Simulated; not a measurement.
What PBE and CCSD(T) cost for Cu2F

Cu2F has 3 atoms, and is taken here as neutral and with spin multiplicity 2. A run at the CCSD(T)/def2-TZVPD level (136 basis functions) took 23 s, on 4 threads of an Arm Neoverse V1, building on an earlier run. Every run below took under a minute.

Neighbour distances: Cu–Cu 2.33 Å, Cu–F 1.93 Å. Single points, computed with an electronic-structure code. Settings: unrestricted; no search from other starts; started from an earlier run. Each one ran with 4 threads of an Arm Neoverse V1.

Method        Basis                       Energy (hartree)  Correlation energy (hartree)  Dipole (D)  Wall time  Notes
LDA           def2-TZVP (121 functions)   −3374.78902       –                             –           1.0 s
PBE-D4        def2-TZVP (121 functions)   −3380.36573       –                             1.88        2.0 s      also forces
r²SCAN-D4     def2-TZVP (121 functions)   −3380.86994       –                             –           4.8 s
HF            def2-TZVP (121 functions)   −3377.35532       –                             –           1.5 s
B3LYP-D4      def2-TZVP (121 functions)   −3381.04108       –                             –           2.7 s
CAM-B3LYP-D4  def2-TZVP (121 functions)   −3381.12228       –                             –           3.2 s
r²SCAN0-D4    def2-TZVP (121 functions)   −3380.74614       –                             –           5.5 s
MP2           def2-TZVP (121 functions)   −3378.45236       −1.09704                      –           1.8 s      19 frozen orbitals
RPA@PBE       def2-TZVP (121 functions)   −3378.66792       −1.43355                      –           3.1 s      19 frozen orbitals
CCSD(T)       def2-TZVPD (136 functions)  −3378.38988       −1.02682                      –           23 s       19 frozen orbitals

No ratio to PBE-D4/def2-TZVP is drawn for the higher levels, since the runs differ in settings.

The CCSD(T)/def2-TZVPD run was launched with:
    dft run in.yaml --threads 4 --pin off --events-out ev --progress --plain --max-ram 3916MiB

Times are wall-clock times, each measured once on a host shared with other jobs, which makes it rough. The times of the program are those of a development build of December 2026. Results belong to these settings; their convergence is not shown here.
